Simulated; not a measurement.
# What BLYP and CCSD(T) cost for C2H5CuN2

C2H5CuN2 (SMILES CC#[N+][Cu-][NH2]) has 10 atoms, and is taken here as neutral and with spin multiplicity 1. A run at the CCSD(T)/def2-TZVPP level (258 basis functions) took 57 s, on 4 threads of an Intel Xeon 6975P-C (Granite Rapids).

Neighbour distances include: Cu–N 1.82 to 1.83 Å, C–N 1.15 Å, C–C 1.44 Å, N–H 1.01 Å. Single points, computed with an electronic-structure code. Hardware for each run: 4 threads of an Intel Xeon 6975P-C (Granite Rapids).

| Method | Basis | Energy (hartree) | Correlation energy (hartree) | HOMO–LUMO gap (eV) | Dipole (D) | Wall time | Notes |
| --- | --- | --- | --- | --- | --- | --- | --- |
| BLYP-D4 | def2-TZVPP (258 functions) | −1829.40172 | – | 2.39 | – | 1.4 s |  |
| revPBE-D4 | def2-TZVPP (258 functions) | −1829.21651 | – | 2.41 | – | 1.3 s |  |
| B97M-V | def2-TZVPP (258 functions) | −1828.98893 | – | 2.76 | – | 4.4 s |  |
| r²SCAN-D4 | def2-TZVPP (258 functions) | −1829.22760 | – | 2.74 | 7.84 | 2.5 s | also forces |
| CAM-B3LYP-D4 | def2-TZVPP (258 functions) | −1829.35913 | – | 6.80 | – | 2.1 s |  |
| HSE06-D4 | def2-TZVPP (258 functions) | −1828.85897 | – | 3.58 | – | 2.0 s |  |
| PBE0-D4 | def2-TZVPP (258 functions) | −1828.87250 | – | 4.35 | – | 1.9 s |  |
| B2PLYP | def2-TZVPP (258 functions) | −1828.91644 | – | – | – | 7.5 s | 13 frozen orbitals |
| MP2 | def2-QZVPP (478 functions) | −1827.96771 | −1.37387 | – | – | 13 s | 13 frozen orbitals |
| RPA@PBE | def2-TZVPP (258 functions) | −1828.28868 | −1.84283 | – | – | 5.5 s | 13 frozen orbitals |
| CCSD(T) | def2-TZVPP (258 functions) | −1827.83079 | −1.28702 | – | – | 57 s | 13 frozen orbitals |

With matching settings and hardware, B2PLYP/def2-TZVPP took about 5.6 times as long as BLYP-D4/def2-TZVPP, RPA@PBE/def2-TZVPP about 4.1 times and CCSD(T)/def2-TZVPP about 42 times. No ratio to BLYP-D4/def2-TZVPP is drawn for r²SCAN-D4/def2-TZVPP or MP2/def2-QZVPP, since the runs differ in settings.

The CCSD(T)/def2-TZVPP run was launched with `dft run in.yaml --threads 4 --pin off --events-out ev --progress --plain --max-ram 10444MiB`.

Times are wall-clock times, each measured once on a shared host, where other jobs can slow it. The program was a development build of December 2026, and later builds may differ in speed. Unless noted, its times include a search for a lower state from other starts. The results hold for the settings shown, and need not be converged.
